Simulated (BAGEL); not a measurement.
# SiHSClF at 3 levels of theory: results, times and hardware

SiHSClF has 5 atoms, and is taken here with a charge of +1 and with spin multiplicity 1. A run at the B3LYP/6-311+G** level (118 basis functions) finished in 11 s in BAGEL, on 1 thread of an Arm Neoverse V1.

Neighbour distances: Si–Cl 2.05 Å, Si–S 2.13 Å, Si–F 1.59 Å, S–H 1.35 Å. Single points, computed with BAGEL 1.2.2. Settings: 6-311+G** (118 functions); density fitting with qzvpp-jkfit. Hardware for each run: 1 thread of an Arm Neoverse V1.

| Method | Energy (hartree) | HOMO–LUMO gap (eV) | Wall time |
| --- | --- | --- | --- |
| HF | −1245.78940 | 8.64 | 2.6 s |
| B3LYP | −1248.18076 | 2.15 | 11 s |
| PBE0 | −1247.62055 | 2.60 | 10 s |

No ratio to HF is drawn for B3LYP or PBE0, because of a very short run.

The B3LYP run was launched with `BAGEL_NUM_THREADS=1 BAGEL calc.json > calc.out`.

Times are wall-clock times, each measured once on a host shared with other jobs, which makes it rough. The results hold for the settings shown, and need not be converged.
